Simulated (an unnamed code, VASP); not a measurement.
# RhIn2P3 at 2 levels of theory: results, times and hardware

The system is a crystal of composition RhIn2P3. A relaxation of cell and atoms at the r²SCAN+rVV10 level (6 atoms, 8×8×2 k mesh) took 4.3 min in the unnamed code, on 2 threads of an AMD EPYC 7R13 (Zen 3).

Starting cell: 6 atoms, space group Cm, edges of 3.302, 3.302 and 12.013 Å, angles of 89°, 89° and 60.8°, 19.05 Å³ per atom. Relaxation of cell and atoms, run with the unnamed code. Settings: plane waves to 500 eV with PAW; an 8×8×2 k mesh; no spin polarisation. r²SCAN+rVV10 took 4.3 min on 2 threads of an AMD EPYC 7R13 (Zen 3). Result: relaxed volume 19.54 Å³/atom, no gap.

The cell is the same as at the start above. Single point with forces and stress, computed with VASP 6.6.1. Settings: plane waves to 500 eV with PAW (In_d, P, Rh_pv); a 6×6×2 k mesh; no spin polarisation; PBEsol. Result: no gap, pressure 0.0 GPa, largest force 0.025 eV/Å.

The r²SCAN+rVV10 run was launched with `dft run input.yaml --threads 2 --pin off --max-ram 29491MiB --backend cpu --events-out ev --progress --plain --runs-dir out`.

Each time is the wall time of a single run on a host shared with other jobs, which makes it rough. The unnamed code was a development build of December 2026, and later builds may differ in speed. Results belong to these settings; their convergence is not shown here.
